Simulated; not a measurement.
# Timings for C2H7AlSSi: PBE and BHLYP

C2H7AlSSi (SMILES C=[C]([AlH2])[SiH2]S) has 12 atoms, and is taken here as neutral and with spin multiplicity 1. A geometry optimisation at the BHLYP/def2-SVP level (117 basis functions) took 47 s, on 2 threads of an Arm Neoverse V2. Every run below took under a minute.

Neighbour distances at the start include: Si–S 2.12 Å, Si–C 1.79 Å, Al–C 1.96 Å, C–C 1.36 Å. Geometry optimisations, computed with an electronic-structure code. Settings: def2-SVP (117 functions).

| Method | Energy (hartree) | Dipole (D) | Wall time | Hardware |
| --- | --- | --- | --- | --- |
| PBE-D4 | −1009.61584 | 2.84 | 39 s | 4 threads, Arm Neoverse V2 |
| BHLYP | −1010.12300 | 2.14 | 47 s | 2 threads, Arm Neoverse V2 |

No cost ratio is given, since the runs differ in hardware and settings.

The BHLYP run was launched with `dft run input.yaml --threads 2 --pin off --max-ram 3072MiB --backend cpu --events-out ev --progress --plain --runs-dir out`.

Each time is the wall time of a single run on a host shared with other jobs, which makes it rough. The times of the program are those of a development build of December 2026. Unless noted, its times include a search for a lower state from other starts. Results belong to these settings; their convergence is not shown here.
